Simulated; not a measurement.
# Timings for C2H2OSe: PBE, CCSD(T) and more

C2H2OSe has 6 atoms, and is taken here as neutral and with spin multiplicity 1. A run at the CCSD(T)/def2-TZVPP level (169 basis functions) finished in 83 s, on 2 threads of an Arm Neoverse V1. Every run below took under five minutes.

Neighbour distances include: Se–O 1.85 Å, C–Se 1.90 to 2.32 Å, C–O 1.37 Å, C–C 1.34 Å. Single points, run with an electronic-structure code. Settings: def2-TZVPP (169 functions). Each one ran with 2 threads of an Arm Neoverse V1.

| Method | Energy (hartree) | Correlation energy (hartree) | HOMO–LUMO gap (eV) | Wall time | Notes |
| --- | --- | --- | --- | --- | --- |
| PBE-D4 | −2553.64941 | – | – | 2.1 s |  |
| r²SCAN-D4 | −2554.08081 | – | – | 5.5 s |  |
| B3LYP-D4 | −2554.21572 | – | – | 3.3 s |  |
| PBE0-D4 | −2553.72061 | – | 4.33 | 3.4 s |  |
| ωB97M-V | −2553.98982 | – | – | 11 s |  |
| CCSD(T) | −2552.44139 | −0.86746 | – | 83 s | 12 frozen orbitals |

On like hardware and at like settings, r²SCAN-D4 took about 2.6 times as long as PBE-D4, ωB97M-V about 5.1 times and CCSD(T) about 38 times.

The CCSD(T) run was launched with `dft run in.yaml --threads 2 --pin off --events-out ev --progress --plain --max-ram 4352MiB`.

Times are wall-clock times, each measured once on a host shared with other jobs, which makes it rough. The program was a development build of December 2026, and later builds may differ in speed. Unless noted, its times include a search for a lower state from other starts. Results belong to these settings; their convergence is not shown here.
